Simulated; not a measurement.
B7H13 at 8 levels of theory: results, times and hardware

B7H13 has 20 atoms, and is taken here as neutral and with spin multiplicity 1. A run at the CCSD(T)/def2-SVP level (163 basis functions) took 43 s, on 4 threads of an Arm Neoverse V1, building on an earlier run. Every run below took under a minute.

Neighbour distances: B–B 1.69 to 1.92 Å, B–H 1.20 to 1.43 Å. Single points, computed with an electronic-structure code. Settings: no search from other starts; started from an earlier run. Each run used 4 threads of an Arm Neoverse V1.

Method     Basis                      Energy (hartree)  Correlation energy (hartree)  HOMO–LUMO gap (eV)  Dipole (D)  Wall time  Notes
PBE-D4     def2-TZVP (295 functions)  −181.45542        –                             3.59                2.28        5.5 s      also forces
B97M-V     def2-TZVP (295 functions)  −181.84574        –                             4.12                –           17 s
r²SCAN-D4  def2-TZVP (295 functions)  −181.63886        –                             4.04                –           8.0 s
BHLYP-D4   def2-TZVP (295 functions)  −181.65013        –                             7.66                –           6.0 s
LC-ωPBE    def2-TZVP (295 functions)  −181.61469        –                             10.23               –           5.5 s
PBE0-D4    def2-TZVP (295 functions)  −181.51091        –                             5.55                –           7.0 s
MP2        def2-TZVP (295 functions)  −181.08766        −0.82732                      –                   –           6.5 s      7 frozen orbitals
CCSD(T)    def2-SVP (163 functions)   −180.91777        −0.84155                      –                   –           43 s       7 frozen orbitals

No ratio to PBE-D4/def2-TZVP is drawn for the higher levels, since the runs differ in settings.

The CCSD(T)/def2-SVP run was launched with:
    dft run in.yaml --threads 4 --pin off --events-out ev --progress --plain --max-ram 4787MiB

Times are wall-clock times, each measured once on a host shared with other jobs, which makes it rough. The program was a development build of December 2026, and later builds may differ in speed. The results hold for the settings shown, and need not be converged.
